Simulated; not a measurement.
# What HF and r²SCAN cost for C4H9GeOP

C4H9GeOP (SMILES CC(=C=O)[CH2][GeH2][PH2]) has 16 atoms, and is taken here as neutral and with spin multiplicity 1. A run at the r²SCAN-D4/def2-SVP level (165 basis functions) needed 2.6 s, on 4 threads of an Arm Neoverse V1. Every run below took under ten seconds.

Neighbour distances include: Ge–P 2.30 Å, Ge–C 2.02 Å, C–O 1.17 Å, C–C 1.30 to 1.51 Å. Single points, run with an electronic-structure code. Each one ran with 4 threads of an Arm Neoverse V1.

| Method | Basis | Energy (hartree) | Wall time | Notes |
| --- | --- | --- | --- | --- |
| r²SCAN-D4 | def2-SVP (165 functions) | −2650.68699 | 2.6 s | no search from other starts |
| HF | STO-3G (61 functions) | −2617.34184 | 0.32 s |  |

No cost ratio is given, since the runs differ in settings.

The r²SCAN-D4/def2-SVP run was launched with `dft run input.yaml --threads 4 --pin off --max-ram 7830MiB --events-out events.jsonl --progress --plain --runs-dir runs`.

Times are wall-clock times, each measured once on a shared host, where other jobs can slow it. The program was a development build of December 2026, and later builds may differ in speed. Unless noted, its times include a search for a lower state from other starts. The results hold for the settings shown, and need not be converged.
